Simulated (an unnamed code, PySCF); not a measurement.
# How long does CCSD(T) take for GaHSF2?

GaHSF2 has 5 atoms, and is taken here as neutral and with spin multiplicity 1. A run at the CCSD(T)/def2-TZVPP level (166 basis functions) finished in 6.8 min in PySCF, on 4 threads of an Arm Neoverse N1.

Neighbour distances: Ga–S 2.16 Å, Ga–F 1.74 Å, S–H 1.35 Å. Single points, run with PySCF 2.14.0. Settings: def2-TZVPP (166 functions); density fitting. Each run used 2 threads of an Intel Xeon Platinum 8259CL (Cascade Lake).

| Method | Energy (hartree) | HOMO–LUMO gap (eV) | Dipole (D) | Wall time | Notes |
| --- | --- | --- | --- | --- | --- |
| PBE-D4 | −2522.91676 | 4.72 | 2.17 | 12 s |  |
| SVWN5 | −2517.92256 | 4.56 | 2.32 | 8.7 s |  |
| r²SCAN-D4 | −2523.44838 | 5.34 | 2.18 | 16 s |  |
| B3LYP-D4 | −2523.63618 | 6.34 | 2.28 | 8.4 s |  |
| PBE0-D4 | −2522.98412 | 6.96 | 2.23 | 8.4 s |  |
| ωB97M-V | −2523.39238 | 11.07 | 2.20 | 45 s |  |
| PBE-QIDH | −2522.44009 | – | – | 8.7 s | 21 frozen orbitals |

At the same numerical settings on the same kind of machine, r²SCAN-D4 took about 1.3 times as long as PBE-D4, ωB97M-V about 3.6 times and PBE-QIDH about 0.71 times. A ratio under one can come from fewer iterations or a quieter host.

Neighbour distances: Ga–S 2.16 Å, Ga–F 1.74 Å, S–H 1.35 Å. Single points, computed with PySCF 2.14.0. Settings: def2-TZVPP (166 functions); density fitting. Each run used 4 threads of an Arm Neoverse N1.

| Method | Energy (hartree) | Correlation energy (hartree) | Wall time | Notes |
| --- | --- | --- | --- | --- |
| MP2 | −2521.37089 | −0.89552 | 3.3 s | 16 frozen orbitals |
| CCSD(T) | −2521.41233 | −0.93696 | 6.8 min | 16 frozen orbitals |

On like hardware and at like settings, CCSD(T) took about 120 times as long as MP2. MP2 gives 96 % of the correlation energy of CCSD(T).

Neighbour distances: Ga–S 2.16 Å, Ga–F 1.74 Å, S–H 1.35 Å. Single points with forces, computed with the unnamed code. Hardware for each run: 1 thread of an Intel Xeon 6975P-C (Granite Rapids).

| Method | Basis | Energy (hartree) | HOMO–LUMO gap (eV) | Dipole (D) |
| --- | --- | --- | --- | --- |
| PBE | def2-TZVP (153 functions) | −2522.91227 | 4.72 | 2.18 |
| HF | def2-SVP (83 functions) | −2519.83096 | 13.27 | 2.36 |
| PBE0 | def2-SVP (83 functions) | −2522.34228 | 6.99 | 2.25 |

The CCSD(T)/def2-TZVPP run was launched with `python input.py`.

Each time is the wall time of a single run on a shared host, where other jobs can slow it. The results hold for the settings shown, and need not be converged.
